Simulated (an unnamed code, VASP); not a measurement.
# GdBr3 at 3 levels of theory: results, times and hardware

The system is a crystal of composition GdBr3.

Starting cell: 8 atoms, space group C2/m, edges of 6.989, 6.989 and 7.271 Å, angles of 99°, 99° and 120°, 36.53 Å³ per atom. Relaxations of cell and atoms, run with the unnamed code. Further output: populations. Settings: plane waves to 420 eV with PAW; a 4×4×4 k mesh; spin-polarised. Each one ran with 8 threads of an Arm Neoverse V1.

| Method | Relaxed volume (Å³/atom) | Gap (eV) | Net moment (μB) | Wall time | Notes |
| --- | --- | --- | --- | --- | --- |
| PBE+U | 41.35 | 3.83 | 14.00 | 62 s | U = 6 eV on Gd |
| PBEsol+U | 38.03 | 3.65 | 14.00 | 49 s | U = 6 eV on Gd |

Another cell: 8 atoms, space group C2/m, edges of 7.224, 7.224 and 6.840 Å, angles of 100.1°, 100.1° and 120°, 36.17 Å³ per atom. Single point with forces, stress and populations, run with VASP 6.6.1. Settings: plane waves to 800 eV with PAW (Br, Gd); a 3×3×3 k mesh; spin-polarised; symmetry off; r²SCAN+U (U = 2.7 eV on Gd). Result: gap 4.03 eV, pressure 1.5 GPa, largest force 1.841 eV/Å.

The forces show that the atoms are well away from equilibrium.

Each step of the r²SCAN+U run was launched with `mpirun -np 1 vasp_std > vasp.out`.

Times are wall-clock times, each measured once on a host shared with other jobs, which makes it rough. The times of the unnamed code are those of a development build of December 2026. With spin, its times can include a search for a lower state. Gaps are read on the k mesh, which can miss the band edges. Some runs may not have reached the lowest state. The results hold for the settings shown, and need not be converged.
